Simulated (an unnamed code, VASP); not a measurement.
LaBi at 6 levels of theory: results, times and hardware

The system is a crystal of composition LaBi. A relaxation of cell and atoms at the HSE06 level (2 atoms, 4×4×4 k mesh) needed 70 s in the unnamed code, on 2 threads of an Arm Neoverse V1.

Starting cell: 2 atoms, space group Fm-3m, edges of 4.642 Å, angles of 60°, 35.37 Å³ per atom. Relaxations of cell and atoms, run with the unnamed code. Settings: no spin polarisation.

Method  Basis                         k mesh  Relaxed volume (Å³/atom)  Gap (eV)  Wall time  Hardware                          Notes
PBE     PAW, 420 eV                   7×7×7   36.94                     none      4.4 s      2 threads, Arm Neoverse V1
revPBE  PAW, 420 eV                   7×7×7   37.75                     none      5.2 s      2 threads, Arm Neoverse V1
r²SCAN  PAW (an earlier set), 500 eV  8×8×8   36.94                     none      6.2 s      2 threads, AMD EPYC 9R45 (Zen 5)
HSE06   PAW, 420 eV                   4×4×4   36.47                     none      70 s       2 threads, Arm Neoverse V1
PBE0    PAW, 420 eV                   4×4×4   36.46                     none      75 s       2 threads, Arm Neoverse V1        also fields on a grid

No ratio to PBE is drawn for r²SCAN, HSE06 or PBE0, since the runs differ in hardware or settings.

The cell is the same as at the start above. Single points, computed with VASP 6.6.1. Settings: no spin polarisation.

Method    Basis                   k mesh  Gap (eV)  Pressure (GPa)  Hardware                                                 Notes
PBE       PAW (Bi_d, La), 500 eV  4×4×4   none      2.3             1 MPI rank, Intel Xeon Platinum 8488C (Sapphire Rapids)
r²SCAN    PAW (Bi_d, La), 520 eV  6×6×6   none      2.3             1 MPI rank, AMD EPYC 7R13 (Zen 3)
r²SCAN50  PAW (Bi_d, La), 440 eV  4×4×4   none      1.3             1 MPI rank, Intel Xeon Platinum 8488C (Sapphire Rapids)  also fields on a grid

The HSE06 run was launched with:
    dft run input.yaml --threads 2 --pin off --max-ram 5632MiB --backend cpu --events-out ev --progress --plain --runs-dir out

Times are wall-clock times, each measured once on a shared host, where other jobs can slow it. The times of the unnamed code are those of a development build of December 2026. Some runs may not have reached the lowest state. Results belong to these settings; their convergence is not shown here.
